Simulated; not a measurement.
What PBE and PBE0 cost for C4H13GeN

C4H13GeN has 19 atoms, and is taken here as neutral and with spin multiplicity 3, which need not be its ground state. A run at the PBE0-D4/def2-TZVP level (281 basis functions) took 30 s, on 4 threads of an Intel Xeon at 2.5 GHz. Every run below took under a minute.

Neighbour distances include: Ge–N 1.86 Å, Ge–C 1.96 to 1.98 Å, C–N 1.45 Å, N–H 1.02 Å. Single points, run with an electronic-structure code. Settings: def2-TZVP (281 functions); unrestricted; no search from other starts. Each one ran with 4 threads of an Intel Xeon at 2.5 GHz.

Method     Energy (hartree)  Wall time  Notes
PBE-D4     −2291.31823       11 s       started from an earlier run
r²SCAN-D4  −2291.77903       19 s       started from an earlier run
PBE0-D4    −2291.39886       30 s

No ratio to PBE-D4 is drawn for r²SCAN-D4 or PBE0-D4, because of different settings or a start from an earlier run.

The PBE0-D4 run was launched with:
    dft run in.yaml --threads 4 --pin off --events-out ev --progress --plain --max-ram 4787MiB

Times are wall-clock times, each measured once on a shared host, where other jobs can slow it. The program was a development build of December 2026, and later builds may differ in speed. The results hold for the settings shown, and need not be converged.
